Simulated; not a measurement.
# How long does r²SCAN take for BPNH2F3?

BPNH2F3 (SMILES F[PH2+][N-]B(F)F) has 8 atoms, and is taken here as neutral and with spin multiplicity 1. A run at the r²SCAN-D4/def2-SVP level (98 basis functions) took 1.4 s, on 1 thread of an Intel Xeon 6975P-C (Granite Rapids).

Neighbour distances include: P–F 1.60 Å, P–N 1.54 Å, B–F 1.32 to 1.33 Å, B–N 1.39 Å. Single points, run with an electronic-structure code. Each run used 1 thread of an Intel Xeon 6975P-C (Granite Rapids).
- r²SCAN-D4 (def2-SVP, 98 functions; no search from other starts): 1.4 s; energy −721.24964 hartree, HOMO–LUMO gap 6.16 eV
- HF (STO-3G, 36 functions): 0.16 s; energy −710.33092 hartree

No cost ratio is given, since the runs differ in settings.

The r²SCAN-D4/def2-SVP run was launched with `dft run input.yaml --threads 1 --pin off --max-ram 2610MiB --events-out events.jsonl --progress --plain --runs-dir runs`.

Each time is the wall time of a single run on a host shared with other jobs, which makes it rough. The times of the program are those of a development build of December 2026. Unless noted, its times include a search for a lower state from other starts. The results hold for the settings shown, and need not be converged.
